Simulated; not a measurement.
# Timings for BSiH2Cl2F: r²SCAN and PBE0

BSiH2Cl2F (SMILES FB(Cl)[SiH2]Cl) has 7 atoms, and is taken here as neutral and with spin multiplicity 3, which need not be its ground state. A run at the PBE0/def2-TZVPD level (230 basis functions) needed 24 s, on 1 thread of an Intel Xeon Platinum 8259CL (Cascade Lake). Every run below took under a minute.

Neighbour distances include: Si–Cl 2.08 Å, B–Cl 1.76 Å, B–Si 2.03 Å, B–F 1.32 Å. Single point, computed with an electronic-structure code. Settings: def2-TZVPD (230 functions); unrestricted. PBE0 took 24 s on 1 thread of an Intel Xeon Platinum 8259CL (Cascade Lake). Result: energy −1335.30335 hartree.

Another geometry was used too. Neighbour distances include: Si–Cl 2.02 Å, B–Cl 1.72 Å, B–Si 1.99 Å, B–F 1.33 Å. Single point, run with an electronic-structure code. Settings: def2-SVP (92 functions); unrestricted; no search from other starts. r²SCAN-D4 took 4.5 s on 1 thread of an Intel Xeon Platinum 8259CL (Cascade Lake). Result: energy −1335.14403 hartree.

The PBE0/def2-TZVPD run was launched with `dft run input.yaml --threads 1 --pin off --max-ram 2610MiB --events-out events.jsonl --progress --plain --runs-dir runs`.

Each time is the wall time of a single run on a shared host, where other jobs can slow it. The times of the program are those of a development build of December 2026. Unless noted, its times include a search for a lower state from other starts. Results belong to these settings; their convergence is not shown here.
